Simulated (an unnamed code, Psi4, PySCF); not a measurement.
# SO2ClF at 13 levels of theory: results, times and hardware

SO2ClF (SMILES O=S(=O)(F)Cl) has 5 atoms, and is taken here as neutral and with spin multiplicity 3, which need not be its ground state. A run at the CCSD(T)/def2-SVP level (78 basis functions) finished in 96 s in the unnamed code, on 1 thread of an Arm Neoverse V2.

Neighbour distances: S–Cl 1.99 Å, S–F 1.55 Å, S–O 1.41 Å. Single points, computed with the unnamed code. Settings: def2-SVP (78 functions); unrestricted. Each run used 1 thread of an Arm Neoverse V2.

| Method | Energy (hartree) | Correlation energy (hartree) | Wall time | Notes |
| --- | --- | --- | --- | --- |
| PBE | −1107.34339 | – | 15 s |  |
| SVWN5 | −1103.43089 | – | 6.9 s |  |
| r²SCAN | −1107.76562 | – | 35 s |  |
| HF | −1105.37882 | – | 11 s |  |
| B3LYP | −1107.93761 | – | 17 s |  |
| PBE0 | −1107.38209 | – | 21 s |  |
| ωB97M-V | −1107.80146 | – | 4.3 min |  |
| B2PLYP | −1107.42074 | – | 45 s | 13 frozen orbitals |
| MP2 | −1106.18906 | −0.81024 | 16 s | 13 frozen orbitals |
| RPA@PBE | −1106.55076 | −1.25728 | 26 s | 13 frozen orbitals |
| CCSD(T) | −1106.23412 | −0.85530 | 96 s | 13 frozen orbitals |

No ratio to PBE is drawn for the higher levels, because of different settings or searches for a lower state. MP2 gives 95 % of the correlation energy of CCSD(T).

The geometry is the same as above. Single points, computed with Psi4 1.11. Settings: def2-SVP (78 functions); unrestricted.

| Method | Energy (hartree) | Correlation energy (hartree) | Dipole (D) | Hardware | Notes |
| --- | --- | --- | --- | --- | --- |
| PBE | −1107.34339 | – | 0.88 | 1 thread, Intel Xeon at 2.5 GHz (Skylake/Cascade Lake) | also forces |
| r²SCAN | −1107.76564 | – | 0.99 | 1 thread, Intel Xeon at 2.5 GHz (Skylake/Cascade Lake) | also forces |
| HF | −1105.37882 | – | 4.08 | 1 thread, AMD EPYC 7R43 (Zen 3) | also forces |
| ωB97M-V | −1107.80146 | – | 1.80 | 1 thread, Intel Xeon at 2.5 GHz (Skylake/Cascade Lake) |  |
| DSD-PBEP86 | −1106.80595 | – | – | 1 thread, Intel Xeon at 2.5 GHz (Skylake/Cascade Lake) | 13 frozen orbitals; density fitting for correlation |
| MP2 | −1106.18906 | −0.81024 | – | 1 thread, AMD EPYC 7R43 (Zen 3) | 13 frozen orbitals |
| MP3 | −1106.18996 | −0.81114 | – | 1 thread, Intel Xeon at 2.5 GHz (Skylake/Cascade Lake) | 13 frozen orbitals |
| CCSD(T) | −1106.23412 | −0.85530 | – | 1 thread, AMD EPYC 7R43 (Zen 3) | 13 frozen orbitals |

MP2 gives 95 % of the correlation energy of CCSD(T). The T1 diagnostic reaches 0.052, so coupled cluster is less dependable here than usual.

Another geometry was used too. Neighbour distances: S–Cl 2.02 Å, S–F 1.62 Å, S–O 1.41 Å. Single points, computed with PySCF 2.14.0. Settings: def2-SVP (78 functions); unrestricted. Each one ran with 1 thread of an Arm Neoverse V1.

| Method | Energy (hartree) | Correlation energy (hartree) | Dipole (D) | Notes |
| --- | --- | --- | --- | --- |
| PBE | −1107.36121 | – | 1.07 |  |
| r²SCAN | −1107.78195 | – | 1.21 |  |
| PBE0 | −1107.39666 | – | 1.64 |  |
| B2PLYP | −1107.43667 | – | – | 13 frozen orbitals |
| CCSD(T) | −1106.25061 | −0.85873 | – | 13 frozen orbitals |

The CCSD(T) (unnamed code) run was launched with `dft run run.yaml --threads 1 --pin off --max-ram 3480MiB --events-out events.jsonl --progress --plain --runs-dir runs`.

Each time is the wall time of a single run on a host shared with other jobs, which makes it rough. The unnamed code was a development build of December 2026, and later builds may differ in speed. Unless noted, its times include a search for a lower state from other starts. The results hold for the settings shown, and need not be converged.
